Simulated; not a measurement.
# How long does r²SCAN take for KSi3Se6?

The system is a crystal of composition KSi3Se6. A run at the r²SCAN level (10 atoms, 6×6×6 k mesh) needed 12 min, on 1 thread of an Intel Xeon at 2.5 GHz (Skylake/Cascade Lake).

Cell: 10 atoms, space group P-31m, edges of 6.118, 6.118 and 7.935 Å, angles of 90°, 90° and 120°, 25.72 Å³ per atom. Single points with forces, stress, bands on a path, DOS, Bader charges, populations and fields on a grid, computed with an electronic-structure code. Settings: a 6×6×6 k mesh; no spin polarisation. Each run used 1 thread of an Intel Xeon at 2.5 GHz (Skylake/Cascade Lake).
- PBE-D3(BJ) (plane waves to 420 eV with PAW): 9.0 min; no gap, pressure 0.0 GPa, largest force 0.000 eV/Å
- r²SCAN (plane waves to 500 eV with PAW): 12 min; no gap, pressure 0.8 GPa, largest force 0.135 eV/Å

No cost ratio is given, since the runs differ in settings.

The r²SCAN run was launched with `dft run input.yaml --threads 1 --pin off --max-ram 2560MiB --backend cpu --events-out ev --progress --plain --runs-dir out`.

Times are wall-clock times, each measured once on a shared host, where other jobs can slow it. The program was a development build of December 2026, and later builds may differ in speed. Results belong to these settings; their convergence is not shown here.
